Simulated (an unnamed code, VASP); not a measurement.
# Ga15BN16: results and run times by method

The system is a supercell of composition Ga15BN16. A run at the HSE06 level (32 atoms, 1×1×1 shifted k mesh) took 25 s in the unnamed code, on 8 threads of an AMD EPYC 7R43 (Zen 3), building on an earlier run.

Cell: 32 atoms, edges of 6.437, 6.437 and 10.487 Å, angles of 90°, 90° and 120°, 11.76 Å³ per atom. Single points with forces, run with the unnamed code. Settings: a 1×1×1 shifted k mesh; no spin polarisation. Hardware for each run: 8 threads of an AMD EPYC 7R43 (Zen 3).

| Method | Basis | Gap (eV) | Largest force (eV/Å) | Wall time | Notes |
| --- | --- | --- | --- | --- | --- |
| LDA | PAW (an earlier set), 420 eV | 4.09 | 0.163 | 2.8 s |  |
| PBE | PAW (an earlier set), 550 eV | 4.13 | 0.029 | 3.7 s |  |
| r²SCAN | PAW (an earlier set), 500 eV | 4.60 | 0.271 | 4.9 s |  |
| HSE06 | PAW (an earlier set), 420 eV | 5.53 | 0.217 | 25 s | started from an earlier run; also populations and analysis of states |

No ratio to PBE is drawn for r²SCAN or HSE06, since the runs differ in settings. From LDA to HSE06 the gap goes from 4.09 to 5.53 eV. At one k point in this cell, the results of HSE06 may be off.

The cell is the same as above. Single point with forces and stress, computed with VASP 6.6.1. Settings: plane waves to 580 eV with PAW (B, Ga_d, N); a 1×1×1 shifted k mesh; no spin polarisation; symmetry off. Result: gap 4.59 eV, pressure −11.9 GPa, largest force 0.237 eV/Å.

The HSE06 run was launched with `dft run input.yaml --threads 8 --pin off --max-ram 19783MiB --backend cpu --events-out ev --progress --plain --runs-dir out`.

Each time is the wall time of a single run on a shared host, where other jobs can slow it. The unnamed code was a development build of December 2026, and later builds may differ in speed. Gaps lie between the cell's highest filled and lowest empty level on the k mesh. The 1×1×1 mesh is coarse, and a denser one would cost more. Results belong to these settings; their convergence is not shown here.
